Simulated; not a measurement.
# The cost of calculations on C6H3NO2

C6H3NO2 (SMILES N#Cc1occc1C=O) has 12 atoms, and is taken here as neutral and with spin multiplicity 1. A run at the CCSD(T)/def2-SVP level (141 basis functions) needed 92 s, on 2 threads of an Intel Xeon at 2.5 GHz (Skylake/Cascade Lake). Every run below took under five minutes.

Neighbour distances: C–O 1.22 to 1.36 Å, C–N 1.18 Å, C–C 1.37 to 1.47 Å, C–H 1.09 to 1.13 Å. Single points, computed with an electronic-structure code. Hardware for each run: 2 threads of an Intel Xeon at 2.5 GHz (Skylake/Cascade Lake).
- MP2 (def2-TZVPP, 321 functions; 9 frozen orbitals): 44 s; energy −434.80683 hartree, correlation energy −1.57275 hartree
- CCSD(T) (def2-SVP, 141 functions; 9 frozen orbitals): 92 s; energy −434.09936 hartree, correlation energy −1.36529 hartree

No cost ratio is given, since the runs differ in settings.

Another geometry was used too. Neighbour distances: C–O 1.20 to 1.34 Å, C–N 1.15 Å, C–C 1.36 to 1.46 Å, C–H 1.07 to 1.11 Å. Single point, run with an electronic-structure code. Settings: def2-SVP (141 functions); no search from other starts. r²SCAN-D4 took 5.4 s on 2 threads of an Intel Xeon at 2.5 GHz (Skylake/Cascade Lake). Result: energy −435.02691 hartree, HOMO–LUMO gap 3.27 eV.

The CCSD(T)/def2-SVP run was launched with `dft run input.yaml --threads 2 --pin off --max-ram 5220MiB --events-out events.jsonl --progress --plain --runs-dir runs`.

Each time is the wall time of a single run on a shared host, where other jobs can slow it. The times of the program are those of a development build of December 2026. Unless noted, its times include a search for a lower state from other starts. Results belong to these settings; their convergence is not shown here.
